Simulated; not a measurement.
MgLuHg2: results and run times by method

The system is a crystal of composition MgLuHg2. A relaxation of cell and atoms at the r²SCAN level (4 atoms, 12×12×12 k mesh) finished in 82 s, on 1 thread of an Intel Xeon Platinum 8488C (Sapphire Rapids).

Starting cell: 4 atoms, space group Fm-3m, edges of 4.967 Å, angles of 60°, 21.66 Å³ per atom. Relaxations of cell and atoms, run with an electronic-structure code. Settings: a 12×12×12 k mesh; no spin polarisation. Each one ran with 1 thread of an Intel Xeon Platinum 8488C (Sapphire Rapids).

Method  Basis        Relaxed volume (Å³/atom)  Gap (eV)  Wall time
PBE     PAW, 420 eV  22.44                     none      58 s
r²SCAN  PAW, 500 eV  21.72                     none      82 s

No ratio is drawn from the two times, since the runs differ in settings.

The r²SCAN run was launched with:
    dft run input.yaml --threads 1 --pin off --max-ram 2560MiB --backend cpu --events-out ev --progress --plain --runs-dir out

Each time is the wall time of a single run on a shared host, where other jobs can slow it. The program was a development build of December 2026, and later builds may differ in speed. The results hold for the settings shown, and need not be converged.
